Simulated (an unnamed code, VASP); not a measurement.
# Timings for GaAs3N4: r²SCAN

The system is a crystal of composition GaAs3N4. A relaxation of cell and atoms at the r²SCAN+rVV10 level (8 atoms, 6×6×6 k mesh) took 27 s in the unnamed code, on 4 threads of an Arm Neoverse V1.

Starting cell: 8 atoms, space group I-43m, edges of 4.899 Å, angles of 109.5°, 11.31 Å³ per atom. Relaxation of cell and atoms, run with the unnamed code. Settings: plane waves to 500 eV with PAW; a 6×6×6 k mesh; no spin polarisation. r²SCAN+rVV10 took 27 s on 4 threads of an Arm Neoverse V1. Result: relaxed volume 11.52 Å³/atom, no gap.

The cell is the same as at the start above. Single point with forces and stress, run with VASP 6.6.1. Settings: plane waves to 600 eV with PAW (As, Ga_d, N); a 6×6×6 k mesh; no spin polarisation; PBEsol with 1 MPI rank on an Intel Xeon. Result: no gap, pressure 0.0 GPa.

The r²SCAN+rVV10 run was launched with `dft run input.yaml --threads 4 --pin off --max-ram 4608MiB --backend cpu --events-out ev --progress --plain --runs-dir out`.

Each time is the wall time of a single run on a host shared with other jobs, which makes it rough. The unnamed code was a development build of December 2026, and later builds may differ in speed. Results belong to these settings; their convergence is not shown here.
